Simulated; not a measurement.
# What PBE and CCSD(T) cost for MgBH2F

MgBH2F has 5 atoms, and is taken here as neutral and with spin multiplicity 1. A run at the CCSD(T)/def2-TZVPP level (122 basis functions) took 14 s, on 2 threads of an Arm Neoverse V1. Every run below took under a minute.

Neighbour distances: Mg–B 2.32 Å, B–F 1.33 Å, Mg–H 1.71 Å, B–H 1.21 Å. Single points, run with an electronic-structure code. Settings: def2-TZVPP (122 functions). Each run used 2 threads of an Arm Neoverse V1.
- PBE-D4: 1.0 s; energy −325.74909 hartree
- r²SCAN-D4: 2.3 s; energy −325.92380 hartree
- B3LYP-D4: 1.1 s; energy −326.05023 hartree
- PBE0-D4: 1.2 s; energy −325.77418 hartree, HOMO–LUMO gap 4.59 eV
- ωB97M-V: 4.7 s; energy −325.96091 hartree
- CCSD(T) (3 frozen orbitals): 14 s; energy −325.53554 hartree, correlation energy −0.59083 hartree

On like hardware and at like settings, r²SCAN-D4 took about 2.3 times as long as PBE-D4, ωB97M-V about 4.7 times and CCSD(T) about 14 times.

The CCSD(T) run was launched with `dft run in.yaml --threads 2 --pin off --events-out ev --progress --plain --max-ram 4352MiB`.

Times are wall-clock times, each measured once on a shared host, where other jobs can slow it. The times of the program are those of a development build of December 2026. Unless noted, its times include a search for a lower state from other starts. The results hold for the settings shown, and need not be converged.
